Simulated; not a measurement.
What HF and r²SCAN cost for GeSiNCl

GeSiNCl (SMILES N#[Si][Ge][Cl]) has 4 atoms, and is taken here as neutral and with spin multiplicity 3, which need not be its ground state. A run at the r²SCAN-D4/def2-SVP level (82 basis functions) finished in 3.9 s, on 2 threads of an Arm Neoverse V2. Every run below took under ten seconds.

Neighbour distances: Ge–Cl 2.18 Å, Ge–Si 2.36 Å, Si–N 1.58 Å. Single points, computed with an electronic-structure code. Settings: unrestricted. Each run used 2 threads of an Arm Neoverse V2.

Method     Basis                    Energy (hartree)  Wall time  Notes
r²SCAN-D4  def2-SVP (82 functions)  −2880.71010       3.9 s      no search from other starts
HF         STO-3G (41 functions)    −2845.57360       2.8 s

No ratio is drawn from the two times, since the runs differ in settings. ⟨S²⟩ of the unrestricted determinant reaches 3.08, against 2.00 for a pure spin state.

The r²SCAN-D4/def2-SVP run was launched with:
    dft run input.yaml --threads 2 --pin off --max-ram 4350MiB --events-out events.jsonl --progress --plain --runs-dir runs

Each time is the wall time of a single run on a shared host, where other jobs can slow it. The times of the program are those of a development build of December 2026. Unless noted, its times include a search for a lower state from other starts. The results hold for the settings shown, and need not be converged.
